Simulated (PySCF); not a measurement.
# What OLYP and PBE0 cost for C5H13As

C5H13As (SMILES CC[As](C)CC) has 19 atoms, and is taken here as neutral and with spin multiplicity 1. A TDDFT calculation at the PBE0/def2-SVPD level (242 basis functions) finished in 49 s in PySCF, on 1 thread of an Arm Neoverse V2. Every run below took under a minute.

Neighbour distances: C–As 1.98 to 1.99 Å, C–C 1.52 Å, C–H 1.09 Å. TDDFT calculations with polarisability, computed with PySCF 2.14.0 (with in-house routines). Settings: density fitting. Each one ran with 1 thread of an Arm Neoverse V2.

| Method | Basis | Lowest singlet excitation (eV) | HOMO–LUMO gap (eV) | Wall time | Notes |
| --- | --- | --- | --- | --- | --- |
| OLYP | def2-SVP (167 functions) | 6.15 | 5.75 | 31 s | 6 singlets and 5 triplets |
| PBE0 | def2-SVPD (242 functions) | 6.11 | 7.11 | 49 s | 6 singlets and 2 triplets |

No cost ratio is given, since the runs differ in settings.

Each time is the wall time of a single run on a host shared with other jobs, which makes it rough. Results belong to these settings; their convergence is not shown here.
